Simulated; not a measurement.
CH8NPSi at 11 levels of theory: results, times and hardware

CH8NPSi (SMILES CN([SiH3])P) has 12 atoms, and is taken here as neutral and with spin multiplicity 1. A run at the CCSD(T)/def2-TZVPP level (258 basis functions) needed 1.9 min, on 4 threads of an Arm Neoverse V2. Every run below took under five minutes.

Neighbour distances include: P–N 1.71 Å, Si–N 1.73 Å, C–N 1.46 Å, P–H 1.42 to 1.43 Å. Single points, run with an electronic-structure code. Each one ran with 4 threads of an Arm Neoverse V2.

Method     Basis                       Energy (hartree)  Correlation energy (hartree)  HOMO–LUMO gap (eV)  Dipole (D)  Wall time  Notes
BLYP-D4    def2-TZVPP (258 functions)  −728.53810        –                             4.74                –           2.3 s
SVWN5      def2-TZVPP (258 functions)  −725.29494        –                             –                   –           1.4 s
B97M-V     def2-TZVPP (258 functions)  −728.40390        –                             5.27                –           9.5 s
r²SCAN-D4  def2-TZVPP (258 functions)  −728.46349        –                             5.28                0.71        4.6 s      also forces
HSE06-D4   def2-TZVPP (258 functions)  −728.19241        –                             6.07                –           3.5 s
PBE0-D4    def2-TZVPP (258 functions)  −728.21254        –                             6.84                –           3.2 s
ωB97X-V    def2-TZVPP (258 functions)  −728.44922        –                             11.24               –           8.0 s
PBE-QIDH   def2-TZVPP (258 functions)  −728.02328        –                             –                   –           6.0 s      12 frozen orbitals
MP2        def2-QZVPP (494 functions)  −727.45861        −0.72098                      –                   –           24 s       12 frozen orbitals
RPA@PBE    def2-TZVPP (258 functions)  −727.84773        −1.19048                      –                   –           5.5 s      12 frozen orbitals
CCSD(T)    def2-TZVPP (258 functions)  −727.47280        −0.75955                      –                   –           1.9 min    12 frozen orbitals

With matching settings and hardware, PBE-QIDH/def2-TZVPP took about 2.7 times as long as BLYP-D4/def2-TZVPP, RPA@PBE/def2-TZVPP about 2.4 times and CCSD(T)/def2-TZVPP about 49 times. No ratio to BLYP-D4/def2-TZVPP is drawn for r²SCAN-D4/def2-TZVPP or MP2/def2-QZVPP, since the runs differ in settings.

The CCSD(T)/def2-TZVPP run was launched with:
    dft run in.yaml --threads 4 --pin off --events-out ev --progress --plain --max-ram 10444MiB

Times are wall-clock times, each measured once on a shared host, where other jobs can slow it. The program was a development build of December 2026, and later builds may differ in speed. Unless noted, its times include a search for a lower state from other starts. The results hold for the settings shown, and need not be converged.
